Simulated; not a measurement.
Li2HfO3 at 4 levels of theory: results, times and hardware

The system is a periodic cell of composition Li2HfO3. A run at the HSE06 level (6 atoms, 4×4×4 k mesh) finished in 39 s, on 4 threads of an Intel Xeon 6975P-C (Granite Rapids). Every run below took under a minute.

Cell: 6 atoms, edges of 5.195, 5.195 and 3.193 Å, angles of 90.1°, 90.1° and 47.3°, 10.56 Å³ per atom. Single points with forces, stress and bands on a path, computed with an electronic-structure code. Settings: no spin polarisation. Each one ran with 4 threads of an Intel Xeon 6975P-C (Granite Rapids).

Method  Basis        k mesh  Gap (eV)  Pressure (GPa)  Largest force (eV/Å)  Wall time  Notes
PBE     PAW, 420 eV  6×6×8   4.15      4.0             0.248                 2.1 s      also fields on a grid
r²SCAN  PAW, 500 eV  6×6×8   4.67      0.0             0.001                 4.0 s      also fields on a grid
HSE06   PAW, 420 eV  4×4×4   5.72      0.0             0.058                 39 s
PBE0    PAW, 420 eV  4×4×4   6.48      0.0             0.054                 39 s

No ratio to PBE is drawn for r²SCAN, HSE06 or PBE0, since the runs differ in settings.

Starting cell: 6 atoms, edges of 5.247, 5.247 and 3.217 Å, angles of 90.1°, 90.1° and 47.2°, 10.83 Å³ per atom. Relaxations of cell and atoms, computed with an electronic-structure code. Settings: a 6×6×8 k mesh; no spin polarisation.

Method  Basis        Relaxed volume (Å³/atom)  Gap (eV)  Wall time  Hardware
PBE     PAW, 420 eV  10.83                     4.10      41 s       1 thread, Intel Xeon 6975P-C (Granite Rapids)
r²SCAN  PAW, 500 eV  10.56                     4.67      20 s       4 threads, Intel Xeon 6975P-C (Granite Rapids)

No cost ratio is given, since the runs differ in hardware and settings.

The HSE06 run was launched with:
    dft run input.yaml --threads 4 --pin off --max-ram 5529MiB --backend cpu --events-out ev --progress --plain --runs-dir out

Times are wall-clock times, each measured once on a host shared with other jobs, which makes it rough. The program was a development build of December 2026, and later builds may differ in speed. Gaps are read on the k mesh, which can miss the band edges. Results belong to these settings; their convergence is not shown here.
